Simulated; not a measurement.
# What HF and r²SCAN cost for CHClGeLi

CHClGeLi (SMILES [Cl][Li]1[CH][Ge]1) has 5 atoms, and is taken here as neutral and with spin multiplicity 2. A run at the r²SCAN-D4/def2-SVP level (78 basis functions) took 6.3 s, on 1 thread of an Arm Neoverse V1. Every run below took under ten seconds.

Neighbour distances include: Ge–C 1.78 Å, Li–Ge 2.86 Å, Li–Cl 2.01 Å, Li–C 2.13 Å. Single points, run with an electronic-structure code. Settings: unrestricted. Hardware for each run: 1 thread of an Arm Neoverse V1.

| Method | Basis | Energy (hartree) | Wall time | Notes |
| --- | --- | --- | --- | --- |
| r²SCAN-D4 | def2-SVP (78 functions) | −2582.88787 | 6.3 s | no search from other starts |
| HF | STO-3G (38 functions) | −2551.65298 | 1.3 s |  |

No ratio is drawn from the two times, since the runs differ in settings. ⟨S²⟩ of the unrestricted determinant reaches 1.12, against 0.75 for a pure spin state.

The r²SCAN-D4/def2-SVP run was launched with `dft run input.yaml --threads 1 --pin off --max-ram 2610MiB --events-out events.jsonl --progress --plain --runs-dir runs`.

Times are wall-clock times, each measured once on a shared host, where other jobs can slow it. The program was a development build of December 2026, and later builds may differ in speed. Unless noted, its times include a search for a lower state from other starts. Results belong to these settings; their convergence is not shown here.
